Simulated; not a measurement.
# Timings for CH5AlSiZn: HF and r²SCAN

CH5AlSiZn has 9 atoms, and is taken here as neutral and with spin multiplicity 1. A run at the r²SCAN-D4/def2-SVP level (106 basis functions) finished in 2.9 s, on 2 threads of an Intel Xeon Platinum 8259CL (Cascade Lake). Every run below took under ten seconds.

Neighbour distances include: Zn–Si 2.57 Å, Zn–Al 2.70 Å, Zn–C 2.16 Å, Al–Si 2.73 Å. Single points, computed with an electronic-structure code. Hardware for each run: 2 threads of an Intel Xeon Platinum 8259CL (Cascade Lake).
- r²SCAN-D4 (def2-SVP, 106 functions; no search from other starts): 2.9 s; energy −2351.77900 hartree, HOMO–LUMO gap 2.41 eV
- HF (STO-3G, 46 functions): 3.6 s; energy −2322.08040 hartree

No ratio is drawn from the two times, since the runs differ in settings.

The r²SCAN-D4/def2-SVP run was launched with `dft run input.yaml --threads 2 --pin off --max-ram 4350MiB --events-out events.jsonl --progress --plain --runs-dir runs`.

Times are wall-clock times, each measured once on a host shared with other jobs, which makes it rough. The program was a development build of December 2026, and later builds may differ in speed. Unless noted, its times include a search for a lower state from other starts. Results belong to these settings; their convergence is not shown here.
